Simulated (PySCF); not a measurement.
What CAM-B3LYP and PBE0 cost for BeH2Br

BeH2Br has 4 atoms, and is taken here with a charge of −1 and with spin multiplicity 1. An NMR calculation at the PBE0/aug-pcSseg-2 level (155 basis functions) finished in 8.3 s in PySCF, on 1 thread of an Intel Xeon 6975P-C (Granite Rapids). Every run below took under ten seconds.

Neighbour distances: Be–Br 2.18 Å, Be–H 1.39 Å. NMR calculation with field gradients and a triplet excitation, run with PySCF 2.14.0 (with in-house routines). Settings: aug-pcSseg-2 (155 functions); density fitting. PBE0 took 8.3 s on 1 thread of an Intel Xeon 6975P-C (Granite Rapids). Result: mean H shielding 26.74 ppm, HOMO–LUMO gap 4.87 eV.

Another geometry was used too. Neighbour distances: Be–Br 2.17 Å, Be–H 1.39 Å. TDDFT calculation with polarisability, computed with PySCF 2.14.0 (with in-house routines). Settings: def2-TZVPD (97 functions); density fitting. CAM-B3LYP (6 singlets and 2 triplets) took 6.4 s on 1 thread of an Arm Neoverse N1. Result: lowest singlet excitation 4.83 eV, HOMO–LUMO gap 7.27 eV.

Times are wall-clock times, each measured once on a host shared with other jobs, which makes it rough. The results hold for the settings shown, and need not be converged.
